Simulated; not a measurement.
# InGeSiH3: results and run times by method

InGeSiH3 has 6 atoms, and is taken here as neutral and with spin multiplicity 1. A run at the r²SCAN-D4/def2-SVP level (91 basis functions) took 1.8 s, on 2 threads of an Intel Xeon Platinum 8259CL (Cascade Lake).

Neighbour distances: In–Ge 2.79 Å, Ge–Si 2.39 Å, Si–H 1.53 Å. No bond of normal length joins InGeSiH, H and H, which come within 2.01 Å. Single points, run with an electronic-structure code. Hardware for each run: 2 threads of an Intel Xeon Platinum 8259CL (Cascade Lake).
- r²SCAN-D4 (def2-SVP, 91 functions; no search from other starts; core potential): 1.8 s; energy −2558.02428 hartree, HOMO–LUMO gap 1.47 eV
- HF (STO-3G, 57 functions): 0.73 s; energy −8021.73264 hartree

No cost ratio is given, since the runs differ in settings.

The r²SCAN-D4/def2-SVP run was launched with `dft run input.yaml --threads 2 --pin off --max-ram 4350MiB --events-out events.jsonl --progress --plain --runs-dir runs`.

Each time is the wall time of a single run on a host shared with other jobs, which makes it rough. The program was a development build of December 2026, and later builds may differ in speed. Unless noted, its times include a search for a lower state from other starts. Results belong to these settings; their convergence is not shown here.
